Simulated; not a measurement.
MgBHSF: results and run times by method

MgBHSF has 5 atoms, and is taken here as neutral and with spin multiplicity 2. A run at the CCSD(T)/def2-SVP level (69 basis functions) needed 25 s, on 1 thread of an AMD EPYC (Zen 3). Every run below took under a minute.

Neighbour distances include: Mg–S 2.46 Å, B–S 1.75 Å, Mg–F 2.26 Å, Mg–B 2.77 Å. Single points, computed with an electronic-structure code. Settings: unrestricted. Hardware for each run: 1 thread of an AMD EPYC (Zen 3).

Method   Basis                       Energy (hartree)  Correlation energy (hartree)  Dipole (D)  Wall time  Notes
PBE0     def2-TZVPD (167 functions)  −723.35844        –                             2.17        27 s       also forces
MP2      def2-TZVPP (150 functions)  −722.73157        −0.70070                      –           13 s       8 frozen orbitals
CCSD(T)  def2-SVP (69 functions)     −722.12429        −0.45190                      –           25 s       8 frozen orbitals

No ratio to PBE0/def2-TZVPD is drawn for MP2/def2-TZVPP or CCSD(T)/def2-SVP, since the runs differ in settings.

Another geometry was used too. Neighbour distances include: Mg–S 2.52 Å, B–S 1.71 Å, Mg–F 2.19 Å, Mg–B 2.75 Å. Single point, computed with an electronic-structure code. Settings: def2-SVP (69 functions); unrestricted; no search from other starts. r²SCAN-D4 took 8.1 s on 1 thread of an AMD EPYC (Zen 3). Result: energy −723.26742 hartree.

The CCSD(T)/def2-SVP run was launched with:
    dft run input.yaml --threads 1 --pin off --max-ram 2610MiB --events-out events.jsonl --progress --plain --runs-dir runs

Times are wall-clock times, each measured once on a shared host, where other jobs can slow it. The program was a development build of December 2026, and later builds may differ in speed. Unless noted, its times include a search for a lower state from other starts. The results hold for the settings shown, and need not be converged.
